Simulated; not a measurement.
# H4O2 at 6 levels of theory: results, times and hardware

H4O2 (SMILES O.[OH2+]) has 6 atoms, and is taken here with a charge of +1 and with spin multiplicity 2. A run at the CCSD(T)/def2-TZVPP level needed 5.4 s, on 4 threads of an Intel Xeon Platinum 8488C (Sapphire Rapids). Every run below took under a minute.

Neighbour distances at the start: O–H 0.97 Å. No bond of normal length joins H2O and H2O, which come within 67.59 Å. Geometry optimisations, computed with an electronic-structure code. Settings: def2-TZVPP; unrestricted. Hardware for each run: 2 threads of an Intel Xeon Platinum 8259CL (Cascade Lake).

| Method | Energy (hartree) | Correlation energy (hartree) | Wall time | Notes |
| --- | --- | --- | --- | --- |
| PBE-D4 | −152.39929 | – | 25 s |  |
| r²SCAN-D4 | −152.47667 | – | 44 s |  |
| B3LYP-D4 | −152.54184 | – | 26 s |  |
| B2PLYP | −152.40999 | – | 42 s | 2 frozen orbitals |
| MP2 | −152.18189 | −0.45783 | 23 s | 2 frozen orbitals |

No ratio to PBE-D4 is drawn for the higher levels, because of different settings or possibly different numbers of steps.

Another geometry was used too. Neighbour distances: O–H 0.96 to 0.97 Å. No bond of normal length joins H2O and H2O, which come within 1.92 Å. Single points, computed with an electronic-structure code. Settings: def2-TZVPP; unrestricted. Each run used 4 threads of an Intel Xeon Platinum 8488C (Sapphire Rapids).

| Method | Energy (hartree) | Correlation energy (hartree) | Wall time | Notes |
| --- | --- | --- | --- | --- |
| PBE-D4 | −152.36606 | – | 0.91 s |  |
| CCSD(T) | −152.25430 | −0.49243 | 5.4 s | 2 frozen orbitals |

No cost ratio is given, since the runs differ in settings.

The CCSD(T) run was launched with `dft run input.yaml --threads 4 --pin off --max-ram 10240MiB --backend cpu --events-out ev --progress --plain --runs-dir out`.

Each time is the wall time of a single run on a shared host, where other jobs can slow it. The program was a development build of December 2026, and later builds may differ in speed. Unless noted, its times include a search for a lower state from other starts. Results belong to these settings; their convergence is not shown here.
